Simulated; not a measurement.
# The cost of calculations on C7H7NO2

C7H7NO2 (SMILES COC(=O)c1ccccn1) has 17 atoms, and is taken here as neutral and with spin multiplicity 1. A geometry optimisation at the PBE0-D4/def2-TZVP level (352 basis functions) took 3.2 min, on 4 threads of an Intel Xeon at 2.5 GHz (Skylake/Cascade Lake).

Neighbour distances at the start: C–O 1.22 to 1.43 Å, C–N 1.34 Å, C–C 1.40 to 1.51 Å, C–H 1.10 to 1.11 Å. Geometry optimisations, computed with an electronic-structure code.
- PBE-D4 (def2-SVP, 175 functions): 11 s on 4 threads of an AMD EPYC 7R43 (Zen 3); energy −475.27356 hartree, dipole 1.48 D
- HF (6-31G*, 164 functions): 18 s on 4 threads of an AMD EPYC 7R43 (Zen 3); energy −473.33935 hartree, dipole 1.94 D
- PBE0-D4 (def2-TZVP, 352 functions): 3.2 min on 4 threads of an Intel Xeon at 2.5 GHz (Skylake/Cascade Lake); energy −475.81293 hartree, dipole 1.78 D

No ratio to PBE-D4/def2-SVP is drawn for PBE0-D4/def2-TZVP, since the runs differ in hardware and settings.

The PBE0-D4/def2-TZVP run was launched with `dft run input.yaml --threads 4 --pin off --max-ram 10240MiB --backend cpu --events-out ev --progress --plain --runs-dir out`.

Times are wall-clock times, each measured once on a host shared with other jobs, which makes it rough. The times of the program are those of a development build of December 2026. Unless noted, its times include a search for a lower state from other starts. Results belong to these settings; their convergence is not shown here.
